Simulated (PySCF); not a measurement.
# C9H6: results and run times by method

C9H6 (SMILES C#CC=CC#CC#CC) has 15 atoms, and is taken here as neutral and with spin multiplicity 1. An NMR calculation at the PBE0/6-311G** level (198 basis functions) needed 46 s in PySCF, on 1 thread of an Arm Neoverse V1. Every run below took under five minutes.

Neighbour distances: C–C 1.20 to 1.44 Å, C–H 1.05 to 1.09 Å. NMR calculations with field gradients, run with PySCF 2.14.0 (with in-house routines). Settings: density fitting. Each run used 1 thread of an Arm Neoverse V1.

| Method | Basis | Mean C shielding (ppm) | Mean H shielding (ppm) | HOMO–LUMO gap (eV) | Wall time | Notes |
| --- | --- | --- | --- | --- | --- | --- |
| BHandHLYP | 6-31++G** (198 functions) | 118.9 | 28.07 | 6.14 | 25 s | continuum solvent, dichloromethane |
| HSE06 | ANO-RCC-VDZP (156 functions) | 109.3 | 27.66 | 3.71 | 2.2 min | also a triplet excitation |
| PBE0 | 6-311G** (198 functions) | 103.0 | 28.06 | 4.46 | 46 s | continuum solvent, acetone; also a triplet excitation |

No ratio to BHandHLYP/6-31++G** is drawn for HSE06/ANO-RCC-VDZP or PBE0/6-311G**, since the runs differ in settings.

Times are wall-clock times, each measured once on a shared host, where other jobs can slow it. Results belong to these settings; their convergence is not shown here.
